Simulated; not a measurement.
# How long does PBE0 take for BGeSiH2F?

BGeSiH2F (SMILES F[B]1[SiH2][Ge]1) has 6 atoms, and is taken here as neutral and with spin multiplicity 3, which need not be its ground state. A run at the PBE0/def2-TZVPD level (192 basis functions) needed 7.5 s, on 2 threads of an Intel Xeon Platinum 8488C (Sapphire Rapids). Every run below took under ten seconds.

Neighbour distances include: Ge–Si 2.31 Å, B–Ge 1.96 Å, B–Si 2.35 Å, B–F 1.29 Å. Single point, run with an electronic-structure code. Settings: def2-TZVPD (192 functions); unrestricted. PBE0 took 7.5 s on 2 threads of an Intel Xeon Platinum 8488C (Sapphire Rapids). Result: energy −2491.85170 hartree.

Another geometry was used too. Neighbour distances include: Ge–Si 2.32 Å, B–Ge 1.89 Å, B–Si 2.06 Å, B–F 1.33 Å. Single point, run with an electronic-structure code. Settings: def2-SVP (88 functions); unrestricted; no search from other starts. r²SCAN-D4 took 2.1 s on 2 threads of an Intel Xeon Platinum 8488C (Sapphire Rapids). Result: energy −2491.74588 hartree.

The PBE0/def2-TZVPD run was launched with `dft run input.yaml --threads 2 --pin off --max-ram 4350MiB --events-out events.jsonl --progress --plain --runs-dir runs`.

Times are wall-clock times, each measured once on a host shared with other jobs, which makes it rough. The times of the program are those of a development build of December 2026. Unless noted, its times include a search for a lower state from other starts. The results hold for the settings shown, and need not be converged.
